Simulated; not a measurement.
How long does r²SCAN take for C4H11NOSi?

C4H11NOSi (SMILES CCN=CCO[SiH3]) has 18 atoms, and is taken here as neutral and with spin multiplicity 1. A run at the r²SCAN-D4/def2-SVP level (157 basis functions) needed 2.7 s, on 4 threads of an Arm Neoverse V1.

Neighbour distances include: Si–O 1.62 Å, C–O 1.39 Å, C–N 1.25 to 1.43 Å, C–C 1.50 to 1.53 Å. Single points, computed with an electronic-structure code. Each run used 4 threads of an Arm Neoverse V1.

Method     Basis                     Energy (hartree)  Wall time  Notes
r²SCAN-D4  def2-SVP (157 functions)  −578.00064        2.7 s      no search from other starts
HF         STO-3G (50 functions)     −569.18986        0.24 s

No ratio is drawn from the two times, since the runs differ in settings.

The r²SCAN-D4/def2-SVP run was launched with:
    dft run input.yaml --threads 4 --pin off --max-ram 7830MiB --events-out events.jsonl --progress --plain --runs-dir runs

Each time is the wall time of a single run on a host shared with other jobs, which makes it rough. The times of the program are those of a development build of December 2026. Unless noted, its times include a search for a lower state from other starts. Results belong to these settings; their convergence is not shown here.
